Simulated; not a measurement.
# Timings for Rb2TlAlH6: PBE, HSE06 and more

The system is a crystal of composition Rb2TlAlH6. A run at the HSE06 level (10 atoms, 4×4×4 k mesh) took 35 s, on 8 threads of an Arm Neoverse V2.

Cell: 10 atoms, space group Fm-3m, edges of 6.080 Å, angles of 60°, 15.89 Å³ per atom. Single points with forces, stress and bands on a path, run with an electronic-structure code. Settings: no spin polarisation. Each run used 8 threads of an Arm Neoverse V2.

| Method | Basis | k mesh | Gap (eV) | Pressure (GPa) | Largest force (eV/Å) | Wall time | Notes |
| --- | --- | --- | --- | --- | --- | --- | --- |
| PBE | PAW, 420 eV | 6×6×6 | 0.68 | 1.0 | 0.053 | 1.5 s |  |
| r²SCAN | PAW, 500 eV | 6×6×6 | 0.99 | 0.0 | 0.000 | 2.2 s |  |
| HSE06 | PAW, 420 eV | 4×4×4 | 1.26 | 0.5 | 0.011 | 35 s |  |
| PBE0 | PAW, 420 eV | 4×4×4 | 1.90 | 0.5 | 0.010 | 34 s | also fields on a grid |

No ratio to PBE is drawn for r²SCAN, HSE06 or PBE0, since the runs differ in settings.

Starting cell: 10 atoms, space group Fm-3m, edges of 6.151 Å, angles of 60°, 16.45 Å³ per atom. Relaxation of cell and atoms, run with an electronic-structure code. Settings: plane waves to 500 eV with PAW; a 6×6×6 k mesh; no spin polarisation. r²SCAN took 6.8 s on 8 threads of an Arm Neoverse V2. Result: relaxed volume 15.89 Å³/atom, gap 0.99 eV.

The HSE06 run was launched with `dft run input.yaml --threads 8 --pin off --max-ram 11059MiB --backend cpu --events-out ev --progress --plain --runs-dir out`.

Times are wall-clock times, each measured once on a shared host, where other jobs can slow it. The program was a development build of December 2026, and later builds may differ in speed. Gaps are read on the k mesh, which can miss the band edges. The results hold for the settings shown, and need not be converged.
